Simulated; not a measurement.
# What B97 and B2GP-PLYP cost for CH6FInOSi

CH6FInOSi has 11 atoms, and is taken here with a charge of −1 and with spin multiplicity 2. A run at the B2GP-PLYP/def2-TZVPP level (269 basis functions) needed 29 s, on 4 threads of an Arm Neoverse V2.

Neighbour distances include: In–Si 2.58 Å, Si–F 1.61 Å, Si–O 1.65 Å, Si–C 1.86 Å. Single points with forces, run with an electronic-structure code. Settings: unrestricted; core potential. Hardware for each run: 4 threads of an Arm Neoverse V2.

| Method | Basis | Energy (hartree) | Wall time | Notes |
| --- | --- | --- | --- | --- |
| B97 | def2-SVPD (170 functions) | −696.18514 | 10 s | density fitting |
| B2GP-PLYP | def2-TZVPP (269 functions) | −696.03473 | 29 s | 12 frozen orbitals |

No ratio is drawn from the two times, since the runs differ in settings.

The B2GP-PLYP/def2-TZVPP run was launched with `dft run in.yaml --threads 4 --pin off --events-out ev --progress --plain --max-ram 10444MiB`.

Each time is the wall time of a single run on a host shared with other jobs, which makes it rough. The times of the program are those of a development build of December 2026. Unless noted, its times include a search for a lower state from other starts. The results hold for the settings shown, and need not be converged.
